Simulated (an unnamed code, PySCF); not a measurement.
# C4H9BClN at 4 levels of theory: results, times and hardware

C4H9BClN (SMILES CB(Cl)NC1CC1) has 16 atoms, and is taken here as neutral and with spin multiplicity 1. A run at the CCSD(T)/def2-SVP level (147 basis functions) finished in 33 s in the unnamed code, on 4 threads of an Arm Neoverse V1.

Neighbour distances include: B–Cl 1.80 Å, C–N 1.43 Å, C–C 1.50 Å, B–N 1.40 Å. Single points, computed with the unnamed code. Each run used 4 threads of an Arm Neoverse V1.

| Method | Basis | Energy (hartree) | Correlation energy (hartree) | Wall time | Notes |
| --- | --- | --- | --- | --- | --- |
| MP2 | def2-TZVPP (354 functions) | −696.68899 | −1.17710 | 11 s | 11 frozen orbitals |
| CCSD(T) | def2-SVP (147 functions) | −696.14579 | −1.04483 | 33 s | 11 frozen orbitals |

No cost ratio is given, since the runs differ in settings.

Another geometry was used too. Neighbour distances include: B–Cl 1.75 Å, C–N 1.43 Å, B–N 1.39 Å, C–C 1.50 Å. NMR calculation with field gradients, computed with PySCF 2.14.0 (with in-house routines). Settings: pcSseg-1 (171 functions); density fitting; PBE0. Result: mean C shielding 174.0 ppm, mean H shielding 30.64 ppm, HOMO–LUMO gap 7.80 eV.

Another geometry was used too. Neighbour distances include: B–Cl 1.74 Å, C–N 1.44 Å, C–C 1.50 Å, B–N 1.39 Å. Single point, run with the unnamed code. Settings: def2-SVP (147 functions); no search from other starts. r²SCAN-D4 took 2.2 s on 4 threads of an Arm Neoverse V1. Result: energy −697.22352 hartree.

The CCSD(T)/def2-SVP run was launched with `dft run input.yaml --threads 4 --pin off --max-ram 7830MiB --events-out events.jsonl --progress --plain --runs-dir runs`.

Each time is the wall time of a single run on a shared host, where other jobs can slow it. The unnamed code was a development build of December 2026, and later builds may differ in speed. Unless noted, its times include a search for a lower state from other starts. The results hold for the settings shown, and need not be converged.
